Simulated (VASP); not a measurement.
# How long does r²SCAN take for CrO3?

The system is a crystal of composition CrO3. A run at the r²SCAN level (16 atoms, 4×5×3 k mesh) took 43 min in VASP, with 1 MPI rank on an Intel Xeon Platinum 8488C (Sapphire Rapids).

Cell: 16 atoms, space group P2_1/c, edges of 6.996, 4.625 and 9.739 Å, angles of 90°, 108.5° and 90°, 18.68 Å³ per atom. Single points with forces, stress and field gradients, computed with VASP 6.6.1. Settings: a 4×5×3 k mesh; no spin polarisation.
- PBE (plane waves to 520 eV with PAW (Cr_pv, O)): 13 min with 1 MPI rank on an AMD EPYC 7R13 (Zen 3); gap 1.67 eV, pressure −1.3 GPa, largest force 0.463 eV/Å
- r²SCAN (plane waves to 580 eV with PAW (Cr_pv, O)): 43 min with 1 MPI rank on an Intel Xeon Platinum 8488C (Sapphire Rapids); gap 1.93 eV, pressure −4.0 GPa, largest force 0.951 eV/Å

No cost ratio is given, since the runs differ in hardware and settings. The time of r²SCAN includes a first step with PBE, which took 7.6 min. A busy host probably lengthened the run of PBE.

Each step of the r²SCAN run was launched with `mpirun -np 1 vasp_std > vasp.out`.

Times are wall-clock times, each measured once on a host shared with other jobs, which makes it rough. Gaps are read on the k mesh, which can miss the band edges. Results belong to these settings; their convergence is not shown here.
